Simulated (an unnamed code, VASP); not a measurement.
# Timings for BaZnCl4: r²SCAN

The system is a crystal of composition BaZnCl4. A relaxation of cell and atoms at the r²SCAN+rVV10 level (6 atoms, 4×4×6 k mesh) needed 72 min in VASP, with 1 MPI rank on an Intel Xeon.

Starting cell: 6 atoms, space group Cmmm, edges of 6.460, 6.460 and 4.072 Å, angles of 90°, 90° and 91.1°, 28.32 Å³ per atom. Relaxation of cell and atoms, run with VASP 6.6.1. Settings: plane waves to 550 eV with PAW (Ba_sv, Cl, Zn); a 4×4×6 k mesh; no spin polarisation. r²SCAN+rVV10 took 72 min with 1 MPI rank on an Intel Xeon. Result: relaxed volume 29.01 Å³/atom, gap 3.51 eV.

The time of r²SCAN+rVV10 includes a first relaxation with PBE, which took 11 min.

Starting cell: 6 atoms, space group P1, edges of 6.498, 6.469 and 4.112 Å, angles of 90.1°, 89.1° and 89.5°, 28.80 Å³ per atom. Relaxation of cell and atoms, computed with the unnamed code. Settings: plane waves to 420 eV with PAW; a 4×4×4 k mesh; no spin polarisation; PBEsol. Result: relaxed volume 28.54 Å³/atom, gap 4.47 eV.

Each step of the r²SCAN+rVV10 run was launched with `mpirun -np 1 vasp_std > vasp.out`.

Times are wall-clock times, each measured once on a shared host, where other jobs can slow it. Gaps are read on the k mesh, which can miss the band edges. The results hold for the settings shown, and need not be converged.
